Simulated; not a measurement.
# The cost of calculations on C3H5BrF

C3H5BrF has 10 atoms, and is taken here with a charge of +1 and with spin multiplicity 3, which need not be its ground state. A run at the PBE0/def2-TZVPD level (253 basis functions) took 55 s, on 2 threads of an Intel Xeon 6975P-C (Granite Rapids). Every run below took under a minute.

Neighbour distances: C–Br 1.97 to 2.44 Å, C–F 1.28 Å, C–C 1.46 Å, C–H 1.10 to 1.11 Å. Single point, run with an electronic-structure code. Settings: def2-TZVPD (253 functions); unrestricted. PBE0 took 55 s on 2 threads of an Intel Xeon 6975P-C (Granite Rapids). Result: energy −2790.42682 hartree.

Another geometry was used too. Neighbour distances: C–Br 2.00 to 2.44 Å, C–F 1.29 Å, C–C 1.44 to 1.46 Å, C–H 1.09 to 1.10 Å. Single point, computed with an electronic-structure code. Settings: def2-SVP (113 functions); unrestricted; no search from other starts. r²SCAN-D4 took 5.1 s on 2 threads of an Intel Xeon 6975P-C (Granite Rapids). Result: energy −2790.27768 hartree.

The PBE0/def2-TZVPD run was launched with `dft run input.yaml --threads 2 --pin off --max-ram 4350MiB --events-out events.jsonl --progress --plain --runs-dir runs`.

Times are wall-clock times, each measured once on a host shared with other jobs, which makes it rough. The program was a development build of December 2026, and later builds may differ in speed. Unless noted, its times include a search for a lower state from other starts. The results hold for the settings shown, and need not be converged.
